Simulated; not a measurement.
Si2NH4ICl at 2 levels of theory: results, times and hardware

Si2NH4ICl (SMILES Cl[SiH2][N][SiH2]I) has 9 atoms, and is taken here as neutral and with spin multiplicity 2. A run at the r²SCAN-D4/def2-SVP level (114 basis functions) finished in 21 s, on 2 threads of an Intel Xeon at 2.5 GHz (Skylake/Cascade Lake). Every run below took under a minute.

Neighbour distances: Si–I 2.53 Å, Si–Cl 2.02 Å, Si–N 1.67 to 1.69 Å, Si–H 1.45 to 1.46 Å. Single points, run with an electronic-structure code. Settings: unrestricted. Each one ran with 2 threads of an Intel Xeon at 2.5 GHz (Skylake/Cascade Lake).

Method     Basis                     Energy (hartree)  Wall time  Notes
r²SCAN-D4  def2-SVP (114 functions)  −1393.73856       21 s       no search from other starts; core potential
HF         STO-3G (63 functions)     −7932.64067       14 s

No cost ratio is given, since the runs differ in settings.

The r²SCAN-D4/def2-SVP run was launched with:
    dft run input.yaml --threads 2 --pin off --max-ram 4350MiB --events-out events.jsonl --progress --plain --runs-dir runs

Times are wall-clock times, each measured once on a shared host, where other jobs can slow it. The times of the program are those of a development build of December 2026. Unless noted, its times include a search for a lower state from other starts. Results belong to these settings; their convergence is not shown here.
